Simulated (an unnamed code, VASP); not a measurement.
# PtS2 at 3 levels of theory: results, times and hardware

The system is a slab of composition PtS2. A run at the HSE06 level (3 atoms, 6×6×1 k mesh) took 49 s in the unnamed code, on one NVIDIA H100 GPU and 2 threads of an AMD EPYC 7R13 (Zen 3).

Cell: 3 atoms, edges of 3.538, 3.538 and 29.685 Å, angles of 90°, 90° and 120°. Single points with forces, stress and bands on a path, run with the unnamed code. Settings: no spin polarisation.

| Method | Basis | k mesh | Gap (eV) | Largest force (eV/Å) | Wall time | Hardware | Notes |
| --- | --- | --- | --- | --- | --- | --- | --- |
| PBE | PAW, 420 eV | 12×12×1 | 1.83 | 0.123 | 3.9 s | 2 threads, AMD EPYC 7R13 (Zen 3) | also fields on a grid |
| r²SCAN | PAW, 500 eV | 12×12×1 | 2.06 | 0.000 | 9.6 s | 2 threads, AMD EPYC 7R13 (Zen 3) | also fields on a grid |
| HSE06 | PAW, 420 eV | 6×6×1 | 2.94 | 0.299 | 49 s | 1 × NVIDIA H100 + 2 threads, AMD EPYC 7R13 (Zen 3) |  |

No ratio to PBE is drawn for r²SCAN or HSE06, since the runs differ in hardware or settings.

The cell is the same as above. Single points with forces and stress, run with VASP 6.6.1. Settings: plane waves to 520 eV with PAW (Pt, S); no spin polarisation.

| Method | k mesh | Gap (eV) | Largest force (eV/Å) | Hardware |
| --- | --- | --- | --- | --- |
| PBE | 12×12×1 | 1.83 | 0.084 | 1 MPI rank, Intel Xeon 6975P-C (Granite Rapids) |
| r²SCAN | 12×12×1 | 2.05 | 0.006 | 1 MPI rank, Intel Xeon 6975P-C (Granite Rapids) |
| HSE06 | 6×6×1 | 2.93 | 0.334 | 1 MPI rank, Intel Xeon Platinum 8488C (Sapphire Rapids) |

From PBE to r²SCAN the gap goes from 1.83 to 2.05 eV.

Each step of the HSE06 (VASP) run was launched with `mpirun -np 1 vasp_std > vasp.out`.

Each time is the wall time of a single run on a host shared with other jobs, which makes it rough. Other jobs may have used the GPU too. The unnamed code was a development build of December 2026, and later builds may differ in speed. Gaps lie between the cell's highest filled and lowest empty level on the k mesh. Results belong to these settings; their convergence is not shown here.
